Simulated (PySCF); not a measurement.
# C5H8O: results and run times by method

C5H8O (SMILES CC=CC(C)=O) has 14 atoms, and is taken here as neutral and with spin multiplicity 1. An NMR calculation at the PBE0/pcSseg-2 level (328 basis functions) finished in 43 s in PySCF, on 1 thread of an Arm Neoverse V2. Every run below took under a minute.

Neighbour distances: C–O 1.21 Å, C–C 1.34 to 1.51 Å, C–H 1.10 Å. NMR calculations, computed with PySCF 2.14.0 (with in-house routines). Settings: density fitting.

| Method | Basis | Mean C shielding (ppm) | Mean H shielding (ppm) | HOMO–LUMO gap (eV) | Wall time | Hardware |
| --- | --- | --- | --- | --- | --- | --- |
| PBE | pcSseg-1 (142 functions) | 73.3 | 28.08 | 3.10 | 17 s | 1 thread, AMD EPYC 7R13 (Zen 3) |
| PBE0 | pcSseg-2 (328 functions) | 72.9 | 28.04 | 5.74 | 43 s | 1 thread, Arm Neoverse V2 |

No cost ratio is given, since the runs differ in hardware and settings.

Each time is the wall time of a single run on a shared host, where other jobs can slow it. Results belong to these settings; their convergence is not shown here.
